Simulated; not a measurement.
# What HF and r²SCAN cost for C2H11B2N

C2H11B2N has 16 atoms, and is taken here as neutral and with spin multiplicity 1. A run at the r²SCAN-D4/def2-SVP level (125 basis functions) finished in 2.5 s, on 2 threads of an Arm Neoverse V1. Every run below took under ten seconds.

Neighbour distances include: C–N 1.48 Å, C–C 1.52 Å, B–N 1.60 Å, B–C 1.63 Å. Single points, computed with an electronic-structure code. Each one ran with 2 threads of an Arm Neoverse V1.

| Method | Basis | Energy (hartree) | Wall time | Notes |
| --- | --- | --- | --- | --- |
| r²SCAN-D4 | def2-SVP (125 functions) | −187.01315 | 2.5 s | no search from other starts |
| HF | STO-3G (36 functions) | −183.71338 | 0.20 s |  |

No ratio is drawn from the two times, since the runs differ in settings.

The r²SCAN-D4/def2-SVP run was launched with `dft run input.yaml --threads 2 --pin off --max-ram 4350MiB --events-out events.jsonl --progress --plain --runs-dir runs`.

Each time is the wall time of a single run on a shared host, where other jobs can slow it. The program was a development build of December 2026, and later builds may differ in speed. Unless noted, its times include a search for a lower state from other starts. The results hold for the settings shown, and need not be converged.
